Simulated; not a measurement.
# Zn10O10 at 5 levels of theory: results, times and hardware

Zn10O10 has 20 atoms, and is taken here as neutral and with spin multiplicity 1. A run at the RPA@PBE/def2-SVP level (450 basis functions) took 6.5 s, on one NVIDIA H100 GPU and 2 threads of an AMD EPYC 7R13 (Zen 3), building on an earlier run. Every run below took under ten seconds.

Neighbour distances: Zn–O 1.75 Å. Single points, run with an electronic-structure code. Settings: def2-SVP (450 functions); no search from other starts; started from an earlier run. Hardware for each run: one NVIDIA H100 GPU and 2 threads of an AMD EPYC 7R13 (Zen 3).

| Method | Energy (hartree) | Correlation energy (hartree) | HOMO–LUMO gap (eV) | Wall time | Notes |
| --- | --- | --- | --- | --- | --- |
| PBE-D4 | −18539.92133 | – | 3.07 | 4.5 s | density fitting; also forces |
| r²SCAN-D4 | −18542.93257 | – | 3.66 | 5.5 s | density fitting |
| PBE0-D4 | −18540.11794 | – | 5.41 | 4.0 s | density fitting |
| MP2 | −18528.76657 | −4.92229 | – | 4.4 s | 100 frozen orbitals |
| RPA@PBE | −18529.94363 | −6.46284 | – | 6.5 s | 100 frozen orbitals |

No ratio to PBE-D4 is drawn for the higher levels, since the runs differ in settings.

The RPA@PBE run was launched with `dft run in.yaml --threads 2 --pin off --events-out ev --progress --plain --max-ram 20480MiB --backend cuda --devices 0, --max-vram 18GiB`.

Times are wall-clock times, each measured once on a host shared with other jobs, which makes it rough. Other jobs may have used the GPU too. The program was a development build of December 2026, and later builds may differ in speed. Results belong to these settings; their convergence is not shown here.
